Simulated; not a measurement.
# The cost of calculations on CoIn15O23

The system is a supercell of composition CoIn15O23. A run at the HSE06 level (39 atoms, 1×1×1 shifted k mesh) finished in 41 s, on 8 threads of an Intel Xeon 6975P-C (Granite Rapids), building on an earlier run.

Cell: 39 atoms, edges of 8.910 Å, angles of 109.5°, 13.96 Å³ per atom. Single points with forces, run with an electronic-structure code. Settings: a 1×1×1 shifted k mesh; no spin polarisation. Hardware for each run: 8 threads of an Intel Xeon 6975P-C (Granite Rapids).
- PBE (plane waves to 550 eV with PAW (an earlier set)): 4.8 s; gap 0.76 eV, largest force 0.011 eV/Å
- r²SCAN (plane waves to 500 eV with PAW (an earlier set)): 5.1 s; gap 1.02 eV, largest force 0.185 eV/Å
- HSE06 (plane waves to 420 eV with PAW (an earlier set); started from an earlier run; also populations and analysis of states): 41 s; gap 1.56 eV, largest force 0.329 eV/Å

No ratio to PBE is drawn for r²SCAN or HSE06, since the runs differ in settings. At one k point in this cell, the results of HSE06 may be off.

The HSE06 run was launched with `dft run input.yaml --threads 8 --pin off --max-ram 18841MiB --backend cpu --events-out ev --progress --plain --runs-dir out`.

Times are wall-clock times, each measured once on a host shared with other jobs, which makes it rough. The program was a development build of December 2026, and later builds may differ in speed. Gaps lie between the cell's highest filled and lowest empty level on the k mesh. The 1×1×1 mesh is coarse, and a denser one would cost more. Results belong to these settings; their convergence is not shown here.
